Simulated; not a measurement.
# Timings for CHAlOS: HF and r²SCAN

CHAlOS (SMILES [Al][O]C=S) has 5 atoms, and is taken here as neutral and with spin multiplicity 3, which need not be its ground state. A run at the r²SCAN-D4/def2-SVP level (69 basis functions) needed 4.8 s, on 1 thread of an Arm Neoverse V1.

Neighbour distances: C–S 1.69 Å, Al–O 1.63 Å, C–O 1.35 Å, C–H 1.08 Å. Single points, computed with an electronic-structure code. Settings: unrestricted. Each one ran with 1 thread of an Arm Neoverse V1.

| Method | Basis | Energy (hartree) | Wall time | Notes |
| --- | --- | --- | --- | --- |
| r²SCAN-D4 | def2-SVP (69 functions) | −754.07960 | 4.8 s | no search from other starts |
| HF | STO-3G (29 functions) | −743.95036 | 0.68 s |  |

No ratio is drawn from the two times, since the runs differ in settings.

The r²SCAN-D4/def2-SVP run was launched with `dft run input.yaml --threads 1 --pin off --max-ram 2610MiB --events-out events.jsonl --progress --plain --runs-dir runs`.

Times are wall-clock times, each measured once on a host shared with other jobs, which makes it rough. The times of the program are those of a development build of December 2026. Unless noted, its times include a search for a lower state from other starts. Results belong to these settings; their convergence is not shown here.
